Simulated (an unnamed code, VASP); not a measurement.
# What PBE and r²SCAN cost for BeSe2

The system is a crystal of composition BeSe2. A relaxation of cell and atoms at the r²SCAN-D4 level (6 atoms, 6×6×2 k mesh) finished in 90 min in VASP, with 1 MPI rank on an AMD EPYC (Zen 5).

Starting cell: 6 atoms, space group P6_3/mmc, edges of 3.187, 3.187 and 12.565 Å, angles of 90°, 90° and 60°, 18.42 Å³ per atom. Relaxation of cell and atoms, run with VASP 6.6.1. Settings: plane waves to 660 eV with PAW (Be, Se); a 6×6×2 k mesh; no spin polarisation. r²SCAN-D4 took 90 min with 1 MPI rank on an AMD EPYC (Zen 5). Result: relaxed volume 19.00 Å³/atom, no gap.

The time of r²SCAN-D4 includes a first relaxation with PBE, which took 16 min.

Starting cell: 6 atoms, space group P6_3/mmc, edges of 3.220, 3.220 and 12.523 Å, angles of 90°, 90° and 120°, 18.74 Å³ per atom. Relaxation of cell and atoms, run with the unnamed code. Settings: plane waves to 420 eV with PAW; a 12×12×4 k mesh; no spin polarisation; PBE. Result: relaxed volume 19.26 Å³/atom, no gap.

Each step of the r²SCAN-D4 run was launched with `mpirun -np 1 vasp_std > vasp.out`.

Times are wall-clock times, each measured once on a host shared with other jobs, which makes it rough. The unnamed code was a development build of December 2026. Results belong to these settings; their convergence is not shown here.
